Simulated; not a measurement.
The cost of calculations on CH5Cl3GaN

CH5Cl3GaN (SMILES C[NH2+][Ga-]([Cl])([Cl])[Cl]) has 11 atoms, and is taken here as neutral and with spin multiplicity 1. A run at the CCSD(T)/def2-SVP level (139 basis functions) needed 18 s, on 4 threads of an Arm Neoverse V2.

Neighbour distances include: Ga–Cl 2.16 Å, Ga–N 2.06 Å, C–N 1.47 Å, N–H 1.02 Å. Single points, computed with an electronic-structure code. Each run used 4 threads of an Arm Neoverse V2.

Method      Basis                       Energy (hartree)  Correlation energy (hartree)  HOMO–LUMO gap (eV)  Dipole (D)  Wall time  Notes
LDA         def2-TZVPP (306 functions)  −3393.29161       –                             5.56                –           2.3 s
BLYP-D4     def2-TZVPP (306 functions)  −3401.64636       –                             5.55                –           3.5 s
B97M-V      def2-TZVPP (306 functions)  −3400.88264       –                             6.44                –           16 s
r²SCAN-D4   def2-TZVPP (306 functions)  −3401.46675       –                             6.48                6.45        8.5 s      also forces
HSE06-D4    def2-TZVPP (306 functions)  −3400.77910       –                             7.30                –           8.5 s
PBE0-D4     def2-TZVPP (306 functions)  −3400.80861       –                             8.07                –           8.0 s
r²SCAN0-D4  def2-TZVPP (306 functions)  −3401.42463       –                             8.60                –           13 s
B2PLYP      def2-TZVPP (306 functions)  −3400.78174       –                             –                   –           11 s       26 frozen orbitals
MP2         def2-TZVPP (306 functions)  −3398.46822       −1.18710                      –                   –           7.5 s      26 frozen orbitals
RPA@PBE     def2-TZVPP (306 functions)  −3399.10688       −1.91123                      –                   –           9.5 s      26 frozen orbitals
CCSD(T)     def2-SVP (139 functions)    −3397.45689       −1.00276                      –                   –           18 s       26 frozen orbitals

With matching settings and hardware, B2PLYP/def2-TZVPP took about 4.5 times as long as LDA/def2-TZVPP, MP2/def2-TZVPP about 3.3 times and RPA@PBE/def2-TZVPP about 4.1 times. No ratio to LDA/def2-TZVPP is drawn for r²SCAN-D4/def2-TZVPP or CCSD(T)/def2-SVP, since the runs differ in settings.

The CCSD(T)/def2-SVP run was launched with:
    dft run in.yaml --threads 4 --pin off --events-out ev --progress --plain --max-ram 11315MiB

Each time is the wall time of a single run on a shared host, where other jobs can slow it. The program was a development build of December 2026, and later builds may differ in speed. Unless noted, its times include a search for a lower state from other starts. The results hold for the settings shown, and need not be converged.
